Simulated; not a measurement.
# The cost of calculations on C3H7ClGeO

C3H7ClGeO has 13 atoms, and is taken here with a charge of +1 and with spin multiplicity 2. A run at the ωB97M-V/cc-pVTZ-DK level (295 basis functions) took 70 s, on 4 threads of an AMD EPYC 9R14 (Zen 4). Every run below took under five minutes.

Neighbour distances include: Ge–Cl 2.19 Å, Ge–O 1.78 Å, C–O 1.42 Å, C–C 1.51 Å. Single point, computed with an electronic-structure code. Settings: cc-pVTZ-DK (295 functions); restricted open-shell. ωB97M-V took 70 s on 4 threads of an AMD EPYC 9R14 (Zen 4). Result: energy −2753.79648 hartree.

Another geometry was used too. Neighbour distances include: Ge–Cl 2.10 Å, Ge–O 1.70 Å, C–O 1.37 Å, C–C 1.45 Å. The geometry need not be a minimum. Single point with forces, run with an electronic-structure code. Settings: def2-SVP (141 functions); unrestricted. PBE-D4 took 4.1 s on 4 threads of an AMD EPYC 9R14 (Zen 4). Result: energy −2729.36302 hartree.

The ωB97M-V/cc-pVTZ-DK run was launched with `dft run in.yaml --threads 4 --pin off --events-out ev --progress --plain --max-ram 11315MiB`.

Times are wall-clock times, each measured once on a host shared with other jobs, which makes it rough. The times of the program are those of a development build of December 2026. Unless noted, its times include a search for a lower state from other starts. Results belong to these settings; their convergence is not shown here.
